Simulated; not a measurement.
# Timings for NbNH2SF2: BLYP, CCSD(T) and more

NbNH2SF2 (SMILES [NH2][Nb]([F])([F])=[S]) has 7 atoms, and is taken here as neutral and with spin multiplicity 1. A run at the CCSD(T)/def2-TZVPP level (219 basis functions) took 3.2 min, on 4 threads of an Arm Neoverse V1. Every run below took under five minutes.

Neighbour distances: Nb–S 2.13 Å, Nb–F 1.86 Å, Nb–N 1.94 Å, N–H 1.01 Å. Single points, computed with an electronic-structure code. Settings: core potential. Each run used 4 threads of an Arm Neoverse V1.

| Method | Basis | Energy (hartree) | Correlation energy (hartree) | HOMO–LUMO gap (eV) | Dipole (D) | Wall time | Notes |
| --- | --- | --- | --- | --- | --- | --- | --- |
| BLYP-D4 | def2-TZVPP (219 functions) | −711.16527 | – | 3.59 | – | 2.2 s |  |
| revPBE-D4 | def2-TZVPP (219 functions) | −711.10728 | – | 3.64 | – | 2.0 s |  |
| B97M-V | def2-TZVPP (219 functions) | −711.01940 | – | 4.08 | – | 9.5 s |  |
| r²SCAN-D4 | def2-TZVPP (219 functions) | −711.09541 | – | 4.00 | 3.49 | 5.5 s | also forces |
| HSE06-D4 | def2-TZVPP (219 functions) | −710.76708 | – | 4.83 | – | 2.9 s |  |
| PBE0-D4 | def2-TZVPP (219 functions) | −710.78590 | – | 5.60 | – | 2.8 s |  |
| ωB97X-V | def2-TZVPP (219 functions) | −710.99248 | – | 10.00 | – | 8.5 s |  |
| PBE-QIDH | def2-TZVPP (219 functions) | −710.60386 | – | – | – | 6.0 s | 8 frozen orbitals |
| MP2 | def2-QZVPP (382 functions) | −710.25037 | −1.48795 | – | – | 13 s | 8 frozen orbitals |
| RPA@PBE | def2-TZVPP (219 functions) | −710.66740 | −2.02292 | – | – | 6.5 s | 8 frozen orbitals |
| CCSD(T) | def2-TZVPP (219 functions) | −710.14729 | −1.41212 | – | – | 3.2 min | 8 frozen orbitals |

At the same numerical settings on the same kind of machine, PBE-QIDH/def2-TZVPP took about 2.7 times as long as BLYP-D4/def2-TZVPP, RPA@PBE/def2-TZVPP about 3.0 times and CCSD(T)/def2-TZVPP about 86 times. No ratio to BLYP-D4/def2-TZVPP is drawn for r²SCAN-D4/def2-TZVPP or MP2/def2-QZVPP, since the runs differ in settings.

The CCSD(T)/def2-TZVPP run was launched with `dft run in.yaml --threads 4 --pin off --events-out ev --progress --plain --max-ram 10444MiB`.

Times are wall-clock times, each measured once on a shared host, where other jobs can slow it. The program was a development build of December 2026, and later builds may differ in speed. Unless noted, its times include a search for a lower state from other starts. The results hold for the settings shown, and need not be converged.
